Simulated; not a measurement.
# Timings for K7Ta8AlO23: PBEsol and HSE06

The system is a supercell of composition K7Ta8AlO23. A run at the HSE06 level (39 atoms, 1×1×1 shifted k mesh) finished in 45 s, on 8 threads of an AMD EPYC 9R45 (Zen 5). Every run below took under a minute.

Starting cell: 39 atoms, edges of 7.971 Å, angles of 90°, 12.99 Å³ per atom. Relaxation of the atoms, run with an electronic-structure code. Further output: populations. Settings: plane waves to 420 eV with PAW; a 1×1×1 shifted k mesh; no spin polarisation; symmetry off. PBEsol took 23 s on 8 threads of an AMD EPYC 9R45 (Zen 5). Result: gap 0.40 eV.

Cell: 39 atoms, edges of 7.971 Å, angles of 90°, 12.99 Å³ per atom. Its atoms' positions may differ from those above. Single point with forces, populations and analysis of states, computed with an electronic-structure code. Settings: plane waves to 420 eV with PAW; a 1×1×1 shifted k mesh; no spin polarisation; symmetry off. HSE06 took 45 s on 8 threads of an AMD EPYC 9R45 (Zen 5). Result: gap 1.04 eV, largest force 0.334 eV/Å.

At one k point in this cell, the results of HSE06 may be off.

The HSE06 run was launched with `dft run in.yaml --threads 8 --pin off --max-ram 13300MiB --runs-dir r --events-out ev --progress --plain`.

Each time is the wall time of a single run on a shared host, where other jobs can slow it. The times of the program are those of a development build of December 2026. Gaps lie between the cell's highest filled and lowest empty level on the k mesh. The 1×1×1 mesh is coarse, and a denser one would cost more. Results belong to these settings; their convergence is not shown here.
